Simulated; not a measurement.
# The cost of calculations on SnS2

SnS2 has 3 atoms, and is taken here with a charge of −1 and with spin multiplicity 2. A run at the CCSD(T)/def2-TZVPD level (148 basis functions) needed 17 s, on 4 threads of an Arm Neoverse V2, building on an earlier run. Every run below took under a minute.

Neighbour distances: Sn–S 2.40 Å, S–S 2.17 Å. Single points, run with an electronic-structure code. Settings: def2-TZVPD (148 functions); unrestricted; core potential. Each run used 4 threads of an Arm Neoverse V2.
- PBE-D4 (no search from other starts; started from an earlier run): 1.6 s; energy −1010.48351 hartree
- r²SCAN-D4 (no search from other starts; started from an earlier run): 4.2 s; energy −1010.84358 hartree
- PBE0-D4: 2.6 s; energy −1010.54860 hartree
- CCSD(T) (14 frozen orbitals; no search from other starts; started from an earlier run): 17 s; energy −1009.21698 hartree, correlation energy −0.69668 hartree

No ratio to PBE-D4 is drawn for r²SCAN-D4, PBE0-D4 or CCSD(T), because of different settings or a start from an earlier run. The highest filled level lies above zero in at least one run, where the extra charge is then held only by the finite basis.

The CCSD(T) run was launched with `dft run in.yaml --threads 4 --pin off --events-out ev --progress --plain --max-ram 3916MiB`.

Times are wall-clock times, each measured once on a host shared with other jobs, which makes it rough. The program was a development build of December 2026, and later builds may differ in speed. Unless noted, its times include a search for a lower state from other starts. The results hold for the settings shown, and need not be converged.
